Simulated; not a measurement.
The cost of calculations on C5H7B

C5H7B has 13 atoms, and is taken here as neutral and with spin multiplicity 1. A run at the r²SCAN-D4/def2-SVP level (119 basis functions) finished in 1.7 s, on 2 threads of an Intel Xeon at 2.7 GHz. Every run below took under ten seconds.

Neighbour distances: C–C 1.25 to 1.49 Å, B–C 1.58 to 1.98 Å, C–H 1.08 Å, B–H 1.17 Å. Single points, run with an electronic-structure code. Hardware for each run: 2 threads of an Intel Xeon at 2.7 GHz.

Method     Basis                     Energy (hartree)  Wall time  Notes
r²SCAN-D4  def2-SVP (119 functions)  −219.16882        1.7 s      no search from other starts
HF         STO-3G (37 functions)     −215.29071        0.32 s

No ratio is drawn from the two times, since the runs differ in settings.

The r²SCAN-D4/def2-SVP run was launched with:
    dft run input.yaml --threads 2 --pin off --max-ram 4350MiB --events-out events.jsonl --progress --plain --runs-dir runs

Times are wall-clock times, each measured once on a host shared with other jobs, which makes it rough. The program was a development build of December 2026, and later builds may differ in speed. Unless noted, its times include a search for a lower state from other starts. Results belong to these settings; their convergence is not shown here.
